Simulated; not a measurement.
# InBGeH3Cl at 2 levels of theory: results, times and hardware

InBGeH3Cl has 7 atoms, and is taken here as neutral and with spin multiplicity 1. A run at the r²SCAN-D4/def2-SVP level (105 basis functions) took 2.4 s, on 2 threads of an Arm Neoverse V1.

Neighbour distances include: In–Ge 2.82 Å, In–Cl 2.73 Å, B–Ge 2.00 Å, B–Cl 1.76 Å. Single points, computed with an electronic-structure code. Hardware for each run: 2 threads of an Arm Neoverse V1.
- r²SCAN-D4 (def2-SVP, 105 functions; no search from other starts; core potential): 2.4 s; energy −2753.60234 hartree
- HF (STO-3G, 62 functions): 0.70 s; energy −8215.30668 hartree

No ratio is drawn from the two times, since the runs differ in settings.

The r²SCAN-D4/def2-SVP run was launched with `dft run input.yaml --threads 2 --pin off --max-ram 4350MiB --events-out events.jsonl --progress --plain --runs-dir runs`.

Each time is the wall time of a single run on a host shared with other jobs, which makes it rough. The times of the program are those of a development build of December 2026. Unless noted, its times include a search for a lower state from other starts. Results belong to these settings; their convergence is not shown here.
